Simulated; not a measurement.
# Ti11BiO24: results and run times by method

The system is a supercell of composition Ti11BiO24 with a charge of −1 per cell. A run at the r²SCAN level (36 atoms, 3×3×2 k mesh) finished in 2.3 min, on 1 thread of an Arm Neoverse V1. Every run below took under ten minutes.

Starting cell: 36 atoms, edges of 6.494, 6.494 and 8.872 Å, angles of 90°, 10.39 Å³ per atom. Relaxation of the atoms, run with an electronic-structure code. Further output: populations and field gradients. Settings: plane waves to 420 eV with PAW; a 3×3×2 k mesh; no spin polarisation. PBE took 4.9 min on 1 thread of an Arm Neoverse V1. Result: gap 0.58 eV.

Cell: 36 atoms, edges of 6.494, 6.494 and 8.872 Å, angles of 90°, 10.39 Å³ per atom. Its atoms' positions may differ from those above. Single point with forces, stress, populations and field gradients, computed with an electronic-structure code. Settings: plane waves to 500 eV with PAW; a 3×3×2 k mesh; no spin polarisation. r²SCAN took 2.3 min on 1 thread of an Arm Neoverse V1. Result: gap 0.69 eV, largest force 0.116 eV/Å.

The r²SCAN run was launched with `dft run input.yaml --threads 1 --pin off --max-ram 3072MiB --backend cpu --events-out ev --progress --plain --runs-dir out`.

Each time is the wall time of a single run on a host shared with other jobs, which makes it rough. The times of the program are those of a development build of December 2026. Gaps lie between the cell's highest filled and lowest empty level on the k mesh. Results belong to these settings; their convergence is not shown here.
